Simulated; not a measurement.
What PBE and RPA@PBE cost for Cr3

Cr3 has 3 atoms, and is taken here with a charge of +1 and with spin multiplicity 4, which need not be its ground state. A run at the RPA@PBE/def2-TZVP level (135 basis functions) finished in 10 s, on 4 threads of an Arm Neoverse V2, building on an earlier run.

Neighbour distances: Cr–Cr 2.59 to 2.68 Å. Single points, computed with an electronic-structure code. Settings: def2-TZVP (135 functions); unrestricted; no search from other starts; started from an earlier run. Each run used 4 threads of an Arm Neoverse V2.

Method      Energy (hartree)  Correlation energy (hartree)  Wall time  Notes
PBE-D4      −3132.43441       –                             8.5 s
revPBE-D4   −3132.83694       –                             9.0 s
r²SCAN-D4   −3133.04527       –                             21 s
HF          −3129.74859       –                             4.9 s
LC-ωPBE     −3132.52587       –                             12 s
PBE0-D4     −3132.48120       –                             9.0 s
r²SCAN0-D4  −3132.96212       –                             26 s
RPA@PBE     −3131.22087       −1.74350                      10 s       15 frozen orbitals

No ratio to PBE-D4 is drawn for the higher levels, because of a start from an earlier run. ⟨S²⟩ of the unrestricted determinant reaches 9.96, against 3.75 for a pure spin state.

The RPA@PBE run was launched with:
    dft run in.yaml --threads 4 --pin off --events-out ev --progress --plain --max-ram 3916MiB

Times are wall-clock times, each measured once on a host shared with other jobs, which makes it rough. The program was a development build of December 2026, and later builds may differ in speed. Results belong to these settings; their convergence is not shown here.
